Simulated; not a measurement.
Timings for As2H2: PBE, CCSDT(Q) and more

As2H2 has 4 atoms, and is taken here as neutral and with spin multiplicity 5, which need not be its ground state. A run at the CCSDT(Q)/cc-pVDZ level (64 basis functions) took 19 s, on 1 thread of an Intel Xeon Platinum 8488C (Sapphire Rapids).

Neighbour distances: As–As 2.41 Å, As–H 1.53 Å. Single points, computed with an electronic-structure code. Settings: unrestricted. Each run used 1 thread of an Intel Xeon Platinum 8488C (Sapphire Rapids).

Method    Basis                   Energy (hartree)  Correlation energy (hartree)  Dipole (D)  Wall time  Notes
PBE       cc-pVDZ (64 functions)  −4472.00943       –                             –           2.0 s
B97M-V    cc-pVDZ (64 functions)  −4471.84753       –                             –           6.5 s
r²SCAN    cc-pVDZ (64 functions)  −4472.66574       –                             0.25        4.6 s      also forces
HF        cc-pVDZ (64 functions)  −4469.34206       –                             –           1.7 s
B3LYP     cc-pVDZ (64 functions)  −4472.76676       –                             –           3.0 s
PBE0      cc-pVDZ (64 functions)  −4472.14331       –                             0.22        3.5 s      also forces
ωB97X-V   cc-pVDZ (64 functions)  −4472.25563       –                             –           9.5 s
B2PLYP    cc-pVDZ (64 functions)  −4471.83606       –                             –           2.8 s      28 frozen orbitals
MP2       STO-3G (38 functions)   −4419.54387       −0.02928                      –           0.72 s     28 frozen orbitals; also forces
RPA@PBE   cc-pVDZ (64 functions)  −4469.64098       −0.33121                      –           2.9 s      28 frozen orbitals
CCSD(T)   cc-pVDZ (64 functions)  −4469.54952       −0.20746                      –           9.0 s      28 frozen orbitals; also forces
CCSDT(Q)  cc-pVDZ (64 functions)  −4469.55085       −0.20879                      –           19 s       28 frozen orbitals

No ratio to PBE/cc-pVDZ is drawn for the higher levels, because of different settings or searches for a lower state. CCSDT(Q)/cc-pVDZ lies 1.33 millihartree below CCSD(T)/cc-pVDZ.

The CCSDT(Q)/cc-pVDZ run was launched with:
    dft run in.yaml --threads 1 --pin off --events-out ev --progress --plain --max-ram 2393MiB

Times are wall-clock times, each measured once on a host shared with other jobs, which makes it rough. The program was a development build of December 2026, and later builds may differ in speed. Unless noted, its times include a search for a lower state from other starts. Results belong to these settings; their convergence is not shown here.
